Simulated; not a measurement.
# CH3Si2: results and run times by method

CH3Si2 (SMILES [Si]=C[SiH2]) has 6 atoms, and is taken here as neutral and with spin multiplicity 2. A run at the CCSD(T)/def2-SVP level (65 basis functions) took 5.1 s, on 1 thread of an Arm Neoverse V2. Every run below took under a minute.

Neighbour distances: Si–C 1.74 to 1.83 Å, Si–H 1.50 Å, C–H 1.09 Å. Single points, run with an electronic-structure code. Settings: unrestricted. Hardware for each run: 1 thread of an Arm Neoverse V2.

| Method | Basis | Energy (hartree) | Correlation energy (hartree) | Dipole (D) | Wall time | Notes |
| --- | --- | --- | --- | --- | --- | --- |
| PBE0 | def2-TZVPD (150 functions) | −618.51512 | – | 0.55 | 10 s | also forces |
| MP2 | def2-TZVPP (157 functions) | −617.75603 | −0.35392 | – | 11 s | 11 frozen orbitals |
| CCSD(T) | def2-SVP (65 functions) | −617.50380 | −0.34918 | – | 5.1 s | 11 frozen orbitals |

No ratio to PBE0/def2-TZVPD is drawn for MP2/def2-TZVPP or CCSD(T)/def2-SVP, since the runs differ in settings. ⟨S²⟩ of the unrestricted determinant reaches 0.99, against 0.75 for a pure spin state. The T1 diagnostic reaches 0.047, so coupled cluster is less dependable here than usual.

Another geometry was used too. Neighbour distances: Si–C 1.80 to 1.82 Å, Si–H 1.45 to 1.46 Å, C–H 1.09 Å. Single point, computed with an electronic-structure code. Settings: def2-SVP (65 functions); unrestricted; no search from other starts. r²SCAN-D4 took 5.7 s on 1 thread of an Arm Neoverse V2. Result: energy −618.47685 hartree.

The CCSD(T)/def2-SVP run was launched with `dft run input.yaml --threads 1 --pin off --max-ram 2610MiB --events-out events.jsonl --progress --plain --runs-dir runs`.

Each time is the wall time of a single run on a host shared with other jobs, which makes it rough. The program was a development build of December 2026, and later builds may differ in speed. Unless noted, its times include a search for a lower state from other starts. The results hold for the settings shown, and need not be converged.
